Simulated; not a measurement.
# The cost of calculations on C6H8S

C6H8S (SMILES C=CC=CC=CS) has 15 atoms, and is taken here as neutral and with spin multiplicity 1. A run at the CCSD(T)/def2-SVP level (142 basis functions) needed 46 s, on 2 threads of an Arm Neoverse V2. Every run below took under a minute.

Neighbour distances: C–S 1.76 Å, C–C 1.35 to 1.44 Å, S–H 1.35 Å, C–H 1.09 to 1.10 Å. Single points, computed with an electronic-structure code. Hardware for each run: 2 threads of an Arm Neoverse V2.

| Method | Basis | Energy (hartree) | Correlation energy (hartree) | HOMO–LUMO gap (eV) | Dipole (D) | Wall time | Notes |
| --- | --- | --- | --- | --- | --- | --- | --- |
| PBE0 | def2-SVPD (211 functions) | −630.88664 | – | 4.23 | 1.23 | 9.9 s | also forces |
| MP2 | def2-TZVPP (340 functions) | −630.57655 | −1.14164 | – | – | 19 s | 11 frozen orbitals |
| CCSD(T) | def2-SVP (142 functions) | −630.07899 | −1.03800 | – | – | 46 s | 11 frozen orbitals |

No ratio to PBE0/def2-SVPD is drawn for MP2/def2-TZVPP or CCSD(T)/def2-SVP, since the runs differ in settings.

Another geometry was used too. Neighbour distances: C–S 1.76 Å, C–C 1.33 to 1.44 Å, S–H 1.33 Å, C–H 1.08 Å. Single point, computed with an electronic-structure code. Settings: def2-SVP (142 functions); no search from other starts. r²SCAN-D4 took 3.3 s on 2 threads of an Arm Neoverse V2. Result: energy −631.12371 hartree, HOMO–LUMO gap 2.96 eV.

The CCSD(T)/def2-SVP run was launched with `dft run input.yaml --threads 2 --pin off --max-ram 5220MiB --events-out events.jsonl --progress --plain --runs-dir runs`.

Each time is the wall time of a single run on a shared host, where other jobs can slow it. The program was a development build of December 2026, and later builds may differ in speed. Unless noted, its times include a search for a lower state from other starts. Results belong to these settings; their convergence is not shown here.
